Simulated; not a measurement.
# Timings for GeP2F2: HF and r²SCAN

GeP2F2 (SMILES F[P]1[Ge]#[P]1F) has 5 atoms, and is taken here as neutral and with spin multiplicity 3, which need not be its ground state. A run at the r²SCAN-D4/def2-SVP level (96 basis functions) took 15 s, on 1 thread of an AMD EPYC (Zen 3).

Neighbour distances: Ge–P 2.44 Å, P–P 2.15 Å, P–F 1.66 Å. Single points, run with an electronic-structure code. Settings: unrestricted. Hardware for each run: 1 thread of an AMD EPYC (Zen 3).

| Method | Basis | Energy (hartree) | Wall time | Notes |
| --- | --- | --- | --- | --- |
| r²SCAN-D4 | def2-SVP (96 functions) | −2958.61923 | 15 s | no search from other starts |
| HF | STO-3G (46 functions) | −2921.56149 | 19 s |  |

No ratio is drawn from the two times, since the runs differ in settings. A busy host probably lengthened the run of HF/STO-3G.

The r²SCAN-D4/def2-SVP run was launched with `dft run input.yaml --threads 1 --pin off --max-ram 2610MiB --events-out events.jsonl --progress --plain --runs-dir runs`.

Each time is the wall time of a single run on a host shared with other jobs, which makes it rough. The program was a development build of December 2026, and later builds may differ in speed. Unless noted, its times include a search for a lower state from other starts. Results belong to these settings; their convergence is not shown here.
